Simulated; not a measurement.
# What PBE and CCSD(T) cost for C3H12Hf2O7

C3H12Hf2O7 has 24 atoms, and is taken here as neutral and with spin multiplicity 1. A run at the CCSD(T)/def2-SVP level (254 basis functions) took 13 s, on one NVIDIA H100 GPU and 4 threads of an AMD EPYC 7R13 (Zen 3). Every run below took under a minute.

Neighbour distances include: Hf–Hf 3.91 Å, Hf–O 1.93 to 1.96 Å, C–O 1.38 Å, O–H 0.95 Å. Single points, run with an electronic-structure code. Settings: core potential. Hardware for each run: one NVIDIA H100 GPU and 4 threads of an AMD EPYC 7R13 (Zen 3).

| Method | Basis | Energy (hartree) | Dipole (D) | Wall time | Notes |
| --- | --- | --- | --- | --- | --- |
| LDA | def2-TZVPP | −739.85894 | 0.46 | 3.6 s | also forces |
| PBE-D4 | def2-TZVPP | −744.30086 | 0.53 | 3.7 s | also forces |
| B97M-V | def2-TZVPP | −744.81871 | 0.63 | 6.1 s | also forces |
| r²SCAN-D4 | def2-TZVPP | −744.69126 | 0.54 | 4.7 s | also forces |
| B3LYP-D4 | def2-TZVPP | −745.04413 | 0.52 | 4.3 s | also forces |
| PBE0-D4 | def2-TZVPP | −744.23860 | 0.54 | 4.5 s | also forces |
| ωB97M-V | def2-TZVPP | −744.59144 | 0.57 | 6.5 s | also forces |
| B2PLYP | def2-TZVPP | −744.32506 | – | 6.7 s |  |
| MP2 | def2-TZVPP | −743.25998 | – | 3.5 s |  |
| CCSD(T) | def2-SVP (254 functions) | −741.90410 | – | 13 s |  |

No ratio to PBE-D4/def2-TZVPP is drawn for the higher levels, because of different settings or a GPU on a shared host.

Each time is the wall time of a single run on a shared host, where other jobs can slow it. Other jobs may have used the GPU too. The times of the program are those of a development build of December 2026. Unless noted, its times include a search for a lower state from other starts. The results hold for the settings shown, and need not be converged.
